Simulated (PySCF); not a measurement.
# C3H2NS at 3 levels of theory: results, times and hardware

C3H2NS (SMILES C=C([S-])C#N) has 7 atoms, and is taken here with a charge of −1 and with spin multiplicity 1. An NMR calculation at the PBE0/pcSseg-1 level (102 basis functions) finished in 13 s in PySCF, on 1 thread of an Intel Xeon Platinum 8259CL (Cascade Lake). Every run below took under a minute.

Neighbour distances: C–S 1.72 Å, C–N 1.15 Å, C–C 1.35 to 1.41 Å, C–H 1.08 Å. NMR calculations, computed with PySCF 2.14.0 (with in-house routines). Settings: density fitting. Each run used 1 thread of an Intel Xeon Platinum 8259CL (Cascade Lake).

| Method | Basis | Mean C shielding (ppm) | Mean H shielding (ppm) | HOMO–LUMO gap (eV) | Wall time | Notes |
| --- | --- | --- | --- | --- | --- | --- |
| PBE | pcSseg-1 (102 functions) | 57.3 | 26.67 | 2.60 | 9.5 s |  |
| B3LYP | 6-31G (53 functions) | 77.4 | 28.21 | 4.10 | 6.1 s | also field gradients and a triplet excitation |
| PBE0 | pcSseg-1 (102 functions) | 57.7 | 26.71 | 4.37 | 13 s | also field gradients, a triplet excitation and fields on a grid |

No ratio to PBE/pcSseg-1 is drawn for B3LYP/6-31G or PBE0/pcSseg-1, since the runs differ in settings.

Times are wall-clock times, each measured once on a host shared with other jobs, which makes it rough. The results hold for the settings shown, and need not be converged.
